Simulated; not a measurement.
# The cost of calculations on Si2NH6F

Si2NH6F (SMILES N[SiH](F)[SiH3]) has 10 atoms, and is taken here as neutral and with spin multiplicity 1. A run at the CCSD(T)/def2-SVP level (94 basis functions) needed 23 s, on 1 thread of an AMD EPYC (Zen 3). Every run below took under a minute.

Neighbour distances include: Si–Si 2.34 Å, Si–F 1.64 Å, Si–N 1.71 Å, Si–H 1.49 to 1.50 Å. Single points, computed with an electronic-structure code. Each run used 1 thread of an AMD EPYC (Zen 3).

| Method | Basis | Energy (hartree) | Correlation energy (hartree) | HOMO–LUMO gap (eV) | Dipole (D) | Wall time | Notes |
| --- | --- | --- | --- | --- | --- | --- | --- |
| PBE0 | def2-TZVPD (217 functions) | −736.96125 | – | 7.75 | 1.88 | 27 s | also forces |
| MP2 | def2-TZVPP (230 functions) | −736.15098 | −0.71564 | – | – | 20 s | 12 frozen orbitals |
| CCSD(T) | def2-SVP (94 functions) | −735.64083 | −0.61740 | – | – | 23 s | 12 frozen orbitals |

No ratio to PBE0/def2-TZVPD is drawn for MP2/def2-TZVPP or CCSD(T)/def2-SVP, since the runs differ in settings.

Neighbour distances at the start include: Si–Si 2.31 Å, Si–F 1.61 Å, Si–N 1.64 Å, Si–H 1.42 to 1.52 Å. Geometry optimisation, run with an electronic-structure code. Settings: def2-SVP (94 functions). r²SCAN-D4 took 23 s on 2 threads of an Arm Neoverse V1. Result: energy −736.83531 hartree, dipole 2.07 D.

The CCSD(T)/def2-SVP run was launched with `dft run input.yaml --threads 1 --pin off --max-ram 2610MiB --events-out events.jsonl --progress --plain --runs-dir runs`.

Times are wall-clock times, each measured once on a host shared with other jobs, which makes it rough. The times of the program are those of a development build of December 2026. Unless noted, its times include a search for a lower state from other starts. Results belong to these settings; their convergence is not shown here.
